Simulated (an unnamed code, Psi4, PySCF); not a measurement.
# What PBE and CCSD(T) cost for C3H9N

C3H9N has 13 atoms, and is taken here as neutral and with spin multiplicity 1. A run at the CCSD(T)/cc-pVQZ level (490 basis functions) finished in 26 s in the unnamed code, on one NVIDIA H100 GPU and 2 threads of an AMD EPYC 7R13 (Zen 3).

Neighbour distances: C–N 1.45 Å, C–H 1.09 to 1.11 Å. Single points, computed with the unnamed code.

| Method | Basis | Energy (hartree) | Correlation energy (hartree) | HOMO–LUMO gap (eV) | Wall time | Hardware | Notes |
| --- | --- | --- | --- | --- | --- | --- | --- |
| BLYP | cc-pVQZ (490 functions) | −174.45028 | – | – | 3.0 s | 1 × NVIDIA H100 + 2 threads, AMD EPYC 7R13 (Zen 3) |  |
| PBE | cc-pVQZ (490 functions) | −174.30304 | – | 5.01 | 2.1 s | 1 × NVIDIA H100 + 2 threads, AMD EPYC 7R13 (Zen 3) |  |
| r²SCAN | cc-pVQZ (490 functions) | −174.43428 | – | – | 2.5 s | 1 × NVIDIA H100 + 2 threads, AMD EPYC 7R13 (Zen 3) |  |
| HF | cc-pVTZ (246 functions) | −173.33282 | – | – | 8.5 s | 1 thread, AMD EPYC 7R13 (Zen 3) | unrestricted |
| B3LYP | cc-pVQZ (490 functions) | −174.55616 | – | – | 2.0 s | 1 × NVIDIA H100 + 2 threads, AMD EPYC 7R13 (Zen 3) |  |
| PBE0 | cc-pVQZ (490 functions) | −174.32968 | – | 7.10 | 1.9 s | 1 × NVIDIA H100 + 2 threads, AMD EPYC 7R13 (Zen 3) |  |
| ωB97M-V | cc-pVQZ (490 functions) | −174.44342 | – | 10.67 | 3.0 s | 1 × NVIDIA H100 + 2 threads, AMD EPYC 7R13 (Zen 3) |  |
| B2PLYP | cc-pVQZ (490 functions) | −174.39516 | – | – | 3.4 s | 1 × NVIDIA H100 + 2 threads, AMD EPYC 7R13 (Zen 3) | 4 frozen orbitals |
| RPA@PBE | cc-pVQZ (490 functions) | −174.65633 | −1.35351 | – | 4.7 s | 1 × NVIDIA H100 + 2 threads, AMD EPYC 7R13 (Zen 3) | 4 frozen orbitals |
| SC-NEVPT2(8,8) | cc-pVDZ (101 functions) | −173.88258 | – | – | 4.5 s | 1 × NVIDIA H100 + 2 threads, AMD EPYC 7R13 (Zen 3) | frozen core |
| CCSD(T) | cc-pVQZ (490 functions) | −174.21475 | −0.86997 | – | 26 s | 1 × NVIDIA H100 + 2 threads, AMD EPYC 7R13 (Zen 3) | 4 frozen orbitals |
| CCSDT(Q) | cc-pVDZ (101 functions) | −173.97243 | −0.69051 | – | 50 s | 1 × NVIDIA H100 + 2 threads, AMD EPYC 7R13 (Zen 3) | 4 frozen orbitals |
| CCSDTQ | STO-3G (29 functions) | −171.46156 | −0.27255 | – | 26 s | 1 × NVIDIA H100 + 2 threads, AMD EPYC 7R13 (Zen 3) | 4 frozen orbitals |

No ratio to PBE/cc-pVQZ is drawn for the higher levels, because of different settings or a GPU on a shared host.

Another geometry was used too. Neighbour distances: C–N 1.44 Å, C–H 1.09 to 1.11 Å. Single points, computed with PySCF 2.14.0. Settings: def2-TZVPP (250 functions); density fitting. Each one ran with 2 threads of an Intel Xeon 6975P-C (Granite Rapids).

| Method | Energy (hartree) | Correlation energy (hartree) | HOMO–LUMO gap (eV) | Dipole (D) | Notes |
| --- | --- | --- | --- | --- | --- |
| PBE-D4 | −174.30171 | – | 5.19 | 0.39 |  |
| r²SCAN-D4 | −174.42781 | – | 6.15 | 0.42 |  |
| ωB97M-V | −174.43533 | – | 11.14 | 0.52 |  |
| B2PLYP | −174.37327 | – | – | – | 4 frozen orbitals |
| MP2 | −174.08986 | −0.75125 | – | – | 4 frozen orbitals |
| CCSD(T) | −174.16524 | −0.82662 | – | – | 4 frozen orbitals |

MP2 gives 91 % of the correlation energy of CCSD(T).

Neighbour distances at the start: C–N 1.45 Å, C–H 1.11 to 1.13 Å. Geometry optimisations, run with the unnamed code. Hardware for each run: 4 threads of an Intel Xeon at 2.5 GHz (Skylake/Cascade Lake).

| Method | Basis | Energy (hartree) | Dipole (D) | Wall time |
| --- | --- | --- | --- | --- |
| PBE-D4 | def2-SVP (101 functions) | −174.10560 | 0.33 | 9.2 s |
| r²SCAN-D4 | def2-TZVPP (250 functions) | −174.42783 | 0.48 | 49 s |
| B3LYP-D4 | def2-TZVPP (250 functions) | −174.55988 | 0.49 | 53 s |

No ratio to PBE-D4/def2-SVP is drawn for r²SCAN-D4/def2-TZVPP or B3LYP-D4/def2-TZVPP, since the runs differ in settings.

Neighbour distances: C–N 1.44 Å, C–H 1.09 to 1.11 Å. Single points, computed with Psi4 1.11. Settings: density fitting. Each run used 2 threads of an AMD EPYC 9R45 (Zen 5).

| Method | Basis | Energy (hartree) | Correlation energy (hartree) | HOMO–LUMO gap (eV) | Dipole (D) | Notes |
| --- | --- | --- | --- | --- | --- | --- |
| PBE-D4 | def2-TZVPP (250 functions) | −174.30170 | – | 5.19 | 0.38 |  |
| r²SCAN-D4 | def2-TZVPP (250 functions) | −174.42782 | – | 6.14 | 0.42 |  |
| ωB97M-V | def2-TZVPP (250 functions) | −174.43512 | – | 11.16 | 0.52 |  |
| MP2 | def2-QZVPP (498 functions) | −174.14654 | −0.79921 | – | – | 4 frozen orbitals; density fitting for correlation |
| CCSD(T) | def2-TZVPP (250 functions) | −174.16522 | −0.82659 | – | – | 4 frozen orbitals; density fitting for correlation |

No ratio to PBE-D4/def2-TZVPP is drawn for the higher levels, since the runs differ in settings.

The CCSD(T)/cc-pVQZ run was launched with `dft run in.yaml --threads 2 --pin off --events-out ev --progress --plain --max-ram 34560MiB --backend cuda --devices 0, --max-vram 37GiB`.

Times are wall-clock times, each measured once on a host shared with other jobs, which makes it rough. Other jobs may have used the GPU too. The unnamed code was a development build of December 2026, and later builds may differ in speed. Unless noted, its times include a search for a lower state from other starts. The results hold for the settings shown, and need not be converged.
